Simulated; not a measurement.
# The cost of calculations on CH3AlCl

CH3AlCl has 6 atoms, and is taken here with a charge of −1 and with spin multiplicity 1. A run at the CCSD(T)/def2-TZVPPD level (187 basis functions) needed 49 s, on 2 threads of an Arm Neoverse V1. Every run below took under a minute.

Neighbour distances: Al–Cl 2.37 Å, C–Cl 1.89 Å, Al–H 1.69 Å, C–H 1.10 Å. Single points, run with an electronic-structure code. Settings: def2-TZVPPD (187 functions). Hardware for each run: 2 threads of an Arm Neoverse V1.

| Method | Energy (hartree) | Correlation energy (hartree) | HOMO–LUMO gap (eV) | Wall time | Notes |
| --- | --- | --- | --- | --- | --- |
| PBE-D4 | −742.14023 | – | – | 2.8 s |  |
| r²SCAN-D4 | −742.42716 | – | – | 5.5 s |  |
| B3LYP-D4 | −742.56826 | – | – | 3.6 s |  |
| PBE0-D4 | −742.19934 | – | 3.30 | 3.3 s |  |
| ωB97M-V | −742.45013 | – | – | 11 s |  |
| CCSD(T) | −741.50018 | −0.52231 | – | 49 s | 11 frozen orbitals |

With matching settings and hardware, r²SCAN-D4 took about 2.0 times as long as PBE-D4, ωB97M-V about 3.9 times and CCSD(T) about 17 times.

The CCSD(T) run was launched with `dft run in.yaml --threads 2 --pin off --events-out ev --progress --plain --max-ram 4352MiB`.

Each time is the wall time of a single run on a shared host, where other jobs can slow it. The program was a development build of December 2026, and later builds may differ in speed. Unless noted, its times include a search for a lower state from other starts. Results belong to these settings; their convergence is not shown here.
